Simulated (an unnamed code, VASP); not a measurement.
# The cost of calculations on Al

The system is a crystal of composition Al. A relaxation of cell and atoms at the B3LYP level (2 atoms, 6×6×3 k mesh) took 55 s in the unnamed code, on one NVIDIA H100 GPU and 2 threads of an AMD EPYC 7R13 (Zen 3).

Starting cell: 2 atoms, space group P6_3/mmc, edges of 2.812, 2.812 and 4.867 Å, angles of 90°, 90° and 120°, 16.67 Å³ per atom. Relaxations of cell and atoms, computed with the unnamed code. Settings: no spin polarisation.

| Method | Basis | k mesh | Relaxed volume (Å³/atom) | Gap (eV) | Wall time | Hardware | Notes |
| --- | --- | --- | --- | --- | --- | --- | --- |
| PBE | PAW, 420 eV | 11×11×6 | 16.63 | none | 16 s | 2 threads, AMD EPYC (Zen 3) |  |
| r²SCAN | PAW, 500 eV | 18×18×10 | 16.01 | none | 47 s | 1 thread, AMD EPYC 7R43 (Zen 3) |  |
| HF | PAW, 420 eV | 6×6×3 | 18.31 | none | 1.8 min | 1 × NVIDIA H100 + 2 threads, AMD EPYC 7R13 (Zen 3) |  |
| B3LYP | PAW, 420 eV | 6×6×3 | 17.42 | none | 55 s | 1 × NVIDIA H100 + 2 threads, AMD EPYC 7R13 (Zen 3) | also fields on a grid |
| PBE0 | PAW, 420 eV | 6×6×3 | 16.60 | none | 3.8 min | 1 × NVIDIA H100 + 2 threads, AMD EPYC 7R13 (Zen 3) |  |
| PBEsol0 | PAW, 420 eV | 6×6×3 | 16.41 | none | 1.9 min | 1 × NVIDIA H100 + 2 threads, AMD EPYC 7R13 (Zen 3) |  |

No ratio to PBE is drawn for the higher levels, since the runs differ in hardware and settings.

The cell is the same as at the start above. Single points with forces and stress, computed with VASP 6.6.1. Settings: plane waves to 520 eV with PAW (Al); no spin polarisation.

| Method | k mesh | Gap (eV) | Pressure (GPa) | Hardware | Notes |
| --- | --- | --- | --- | --- | --- |
| PBE-D3(BJ) | 9×9×4 | none | −2.8 | 1 MPI rank, Intel Xeon Platinum 8488C (Sapphire Rapids) |  |
| r²SCAN | 6×6×3 | none | −1.3 | 1 MPI rank, AMD EPYC 9R45 (Zen 5) | also fields on a grid |
| HF | 6×6×3 | none | 14.7 | 1 MPI rank, Intel Xeon 6975P-C (Granite Rapids) |  |
| HSE06 | 6×6×3 | none | 1.3 | 1 MPI rank, AMD EPYC 9R45 (Zen 5) | also fields on a grid |

Each step of the HSE06 run was launched with `mpirun -np 1 vasp_std > vasp.out`.

Times are wall-clock times, each measured once on a shared host, where other jobs can slow it. Other jobs may have used the GPU too. The unnamed code was a development build of December 2026, and later builds may differ in speed. Results belong to these settings; their convergence is not shown here.
